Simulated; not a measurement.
# Hf32HO64 at 4 levels of theory: results, times and hardware

The system is a supercell of composition Hf32HO64 with a charge of −1 per cell. A run at the PBE0 level (97 atoms, 1×1×1 shifted k mesh) finished in 1.7 min, on one NVIDIA H100 GPU and 4 threads of an AMD EPYC 7R13 (Zen 3). Every run below took under five minutes.

Cell: 97 atoms, edges of 10.192, 10.353 and 10.541 Å, angles of 90°, 99.6° and 90°, 11.31 Å³ per atom. Single points with forces, populations and analysis of states, computed with an electronic-structure code. Settings: a 1×1×1 shifted k mesh; no spin polarisation; symmetry off. Each run used one NVIDIA H100 GPU and 4 threads of an AMD EPYC 7R13 (Zen 3).
- PBE (plane waves to 420 eV with PAW): 6.8 s; gap 3.32 eV, largest force 0.118 eV/Å
- r²SCAN (plane waves to 500 eV with PAW): 11 s; gap 3.73 eV, largest force 0.156 eV/Å
- PBE0 (plane waves to 420 eV with PAW): 1.7 min; gap 5.43 eV, largest force 0.221 eV/Å

No ratio to PBE is drawn for r²SCAN or PBE0, because of different settings or a GPU on a shared host. The gap is 2.11 eV wider with PBE0 than with PBE.

Starting cell: 97 atoms, edges of 10.192, 10.353 and 10.541 Å, angles of 90°, 99.6° and 90°, 11.31 Å³ per atom. Its atoms' positions may differ from those above. Relaxation of the atoms, run with an electronic-structure code. Further output: populations and analysis of states. Settings: plane waves to 420 eV with PAW; a 1×1×1 shifted k mesh; no spin polarisation; symmetry off. HSE06 took 1.7 min on one NVIDIA GB200 GPU and 8 threads of an Arm Neoverse V2. Result: gap 4.70 eV.

The PBE0 run was launched with `dft run in.yaml --threads 4 --pin off --max-ram 42750MiB --runs-dir r --events-out ev --progress --plain --backend cuda --devices 0, --max-vram 37GiB`.

Times are wall-clock times, each measured once on a shared host, where other jobs can slow it. Other jobs may have used the GPU too. The times of the program are those of a development build of December 2026. Gaps lie between the cell's highest filled and lowest empty level on the k mesh. The results hold for the settings shown, and need not be converged.
